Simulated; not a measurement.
The cost of calculations on C5H9N2P

C5H9N2P (SMILES Cc1nn(C)c(C)p1) has 17 atoms, and is taken here as neutral and with spin multiplicity 1. A run at the CCSD(T)/def2-SVP level (161 basis functions) needed 58 s, on 4 threads of an Arm Neoverse V1. Every run below took under a minute.

Neighbour distances include: C–P 1.74 to 1.78 Å, N–N 1.33 Å, C–N 1.32 to 1.44 Å, C–C 1.49 to 1.50 Å. Single points, run with an electronic-structure code. Each run used 4 threads of an Arm Neoverse V1.

Method   Basis                       Energy (hartree)  Correlation energy (hartree)  HOMO–LUMO gap (eV)  Dipole (D)  Wall time  Notes
PBE0     def2-SVPD (236 functions)   −646.00169        –                             6.13                2.80        8.7 s      also forces
MP2      def2-TZVPP (385 functions)  −645.70535        −1.39678                      –                   –           15 s       12 frozen orbitals
CCSD(T)  def2-SVP (161 functions)    −645.10260        −1.24773                      –                   –           58 s       12 frozen orbitals

No ratio to PBE0/def2-SVPD is drawn for MP2/def2-TZVPP or CCSD(T)/def2-SVP, since the runs differ in settings.

Another geometry was used too. Neighbour distances include: C–P 1.73 to 1.77 Å, N–N 1.33 Å, C–N 1.31 to 1.44 Å, C–C 1.49 Å. Single point, run with an electronic-structure code. Settings: def2-SVP (161 functions); no search from other starts. r²SCAN-D4 took 2.8 s on 4 threads of an Arm Neoverse V1. Result: energy −646.26552 hartree.

The CCSD(T)/def2-SVP run was launched with:
    dft run input.yaml --threads 4 --pin off --max-ram 7830MiB --events-out events.jsonl --progress --plain --runs-dir runs

Times are wall-clock times, each measured once on a host shared with other jobs, which makes it rough. The times of the program are those of a development build of December 2026. Unless noted, its times include a search for a lower state from other starts. Results belong to these settings; their convergence is not shown here.
